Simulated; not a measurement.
Timings for Ba3SrSn4O12: PBE and r²SCAN

The system is a crystal of composition Ba3SrSn4O12. A run at the r²SCAN level (20 atoms, 5×4×2 k mesh) needed 2.0 min, on 1 thread of an Arm Neoverse V2. Every run below took under five minutes.

Cell: 20 atoms, space group Pmmm, edges of 4.171, 5.901 and 11.799 Å, angles of 90°, 14.52 Å³ per atom. Single points with forces, stress, populations and field gradients, computed with an electronic-structure code. Settings: a 5×4×2 k mesh; no spin polarisation. Hardware for each run: 1 thread of an Arm Neoverse V2.

Method  Basis        Gap (eV)  Pressure (GPa)  Largest force (eV/Å)  Wall time  Notes
PBE     PAW, 420 eV  0.50      −1.3            0.117                 65 s       also fields on a grid
r²SCAN  PAW, 500 eV  1.18      −6.1            0.121                 2.0 min

No ratio is drawn from the two times, since the runs differ in settings.

The r²SCAN run was launched with:
    dft run input.yaml --threads 1 --pin off --max-ram 2560MiB --backend cpu --events-out ev --progress --plain --runs-dir out

Times are wall-clock times, each measured once on a host shared with other jobs, which makes it rough. The program was a development build of December 2026, and later builds may differ in speed. Gaps are read on the k mesh, which can miss the band edges. The results hold for the settings shown, and need not be converged.
